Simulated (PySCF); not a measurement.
# The cost of calculations on C5H3BF2

C5H3BF2 (SMILES C#CC#CCB(F)F) has 11 atoms, and is taken here as neutral and with spin multiplicity 1. An NMR calculation at the PBE0/pcSseg-1 level (151 basis functions) took 29 s in PySCF, on 1 thread of an Arm Neoverse N1. Every run below took under a minute.

Neighbour distances: B–F 1.31 to 1.32 Å, C–C 1.20 to 1.45 Å, B–C 1.58 Å, C–H 1.05 to 1.10 Å. NMR calculation with field gradients, computed with PySCF 2.14.0 (with in-house routines). Settings: pcSseg-1 (151 functions); density fitting. PBE0 took 29 s on 1 thread of an Arm Neoverse N1. Result: mean C shielding 126.9 ppm, mean H shielding 29.78 ppm, HOMO–LUMO gap 6.73 eV.

Neighbour distances: B–F 1.31 to 1.32 Å, C–C 1.20 to 1.45 Å, B–C 1.58 Å, C–H 1.05 to 1.10 Å. NMR calculation, run with PySCF 2.14.0 (with in-house routines). Settings: pcSseg-1 (151 functions); density fitting; continuum solvent, tetrahydrofuran. KT2 took 12 s on 1 thread of an Intel Xeon 6975P-C (Granite Rapids). Result: mean C shielding 132.4 ppm, mean H shielding 29.21 ppm, HOMO–LUMO gap 4.76 eV.

Times are wall-clock times, each measured once on a host shared with other jobs, which makes it rough. Results belong to these settings; their convergence is not shown here.
